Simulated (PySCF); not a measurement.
Timings for C3H12EuNO3: HF and r²SCAN

C3H12EuNO3 has 20 atoms, and is taken here with a charge of −1 and with spin multiplicity 1. A run at the r²SCAN level (189 basis functions) needed 23 s in PySCF, on 4 threads of an Arm Neoverse V1, building on an earlier run.

Neighbour distances include: Eu–O 2.31 Å, Eu–N 2.76 Å, C–O 1.35 Å, N–H 1.02 Å. Single points with forces, run with PySCF 2.14.0. Settings: Eu lcecp-0-SVP with ECP53, O def2-SVP, C def2-SVP, H def2-SVP, N def2-SVP (189 functions); density fitting; 7 f electrons in the core, outside the multiplicity; started from an earlier run. Each run used 4 threads of an Arm Neoverse V1.

Method  Energy (hartree)  HOMO–LUMO gap (eV)  Wall time
r²SCAN  −430.96495        3.39                23 s
HF      −428.42965        10.04               7.1 s

No ratio is drawn from the two times, because of a start from an earlier run.

The r²SCAN run was launched with:
    OMP_NUM_THREADS=4 python run.py

Each time is the wall time of a single run on a shared host, where other jobs can slow it. The results hold for the settings shown, and need not be converged.
